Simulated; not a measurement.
# C10H8Cl4MnN2 at 9 levels of theory: results, times and hardware

C10H8Cl4MnN2 has 25 atoms, and is taken here with a charge of −1 and with spin multiplicity 5, which need not be its ground state. A run at the RPA@PBE/def2-SVP level (311 basis functions) took 13 s, on one NVIDIA H100 GPU and 2 threads of an AMD EPYC 7R13 (Zen 3), building on an earlier run.

Neighbour distances include: Mn–Cl 2.28 to 2.35 Å, Mn–N 2.30 to 2.31 Å, C–N 1.34 to 1.35 Å, C–C 1.40 to 1.48 Å. Single points, run with an electronic-structure code. Settings: unrestricted; no search from other starts. Each one ran with one NVIDIA H100 GPU and 2 threads of an AMD EPYC 7R13 (Zen 3).

| Method | Basis | Energy (hartree) | Correlation energy (hartree) | Wall time | Notes |
| --- | --- | --- | --- | --- | --- |
| PBE-D4 | def2-TZVP (613 functions) | −3486.18899 | – | 8.5 s | density fitting; started from an earlier run |
| r²SCAN-D4 | def2-TZVP (613 functions) | −3487.35529 | – | 15 s | density fitting; started from an earlier run |
| HF | 6-31G (203 functions) | −3479.89592 | – | 5.0 s |  |
| B3LYP-D4 | 6-31G (203 functions) | −3487.29929 | – | 11 s |  |
| PBE0-D4 | def2-TZVP (613 functions) | −3486.36510 | – | 9.0 s | density fitting; started from an earlier run |
| r²SCANh-D4 | def2-TZVP (613 functions) | −3487.30454 | – | 9.0 s | density fitting; started from an earlier run |
| PBE-QIDH | def2-TZVP (613 functions) | −3485.73951 | – | 14 s | 37 frozen orbitals; density fitting; started from an earlier run |
| MP2 | def2-SVP (311 functions) | −3481.59817 | −2.38520 | 14 s | 37 frozen orbitals; started from an earlier run |
| RPA@PBE | def2-SVP (311 functions) | −3482.84397 | −3.87514 | 13 s | 37 frozen orbitals; started from an earlier run |

No ratio to PBE-D4/def2-TZVP is drawn for the higher levels, because of different settings or a start from an earlier run. ⟨S²⟩ of the unrestricted determinant reaches 7.12, against 6.00 for a pure spin state.

The RPA@PBE/def2-SVP run was launched with `dft run in.yaml --threads 2 --pin off --events-out ev --progress --plain --max-ram 32768MiB --backend cuda --devices 0, --max-vram 18GiB`.

Each time is the wall time of a single run on a host shared with other jobs, which makes it rough. Other jobs may have used the GPU too. The program was a development build of December 2026, and later builds may differ in speed. The results hold for the settings shown, and need not be converged.
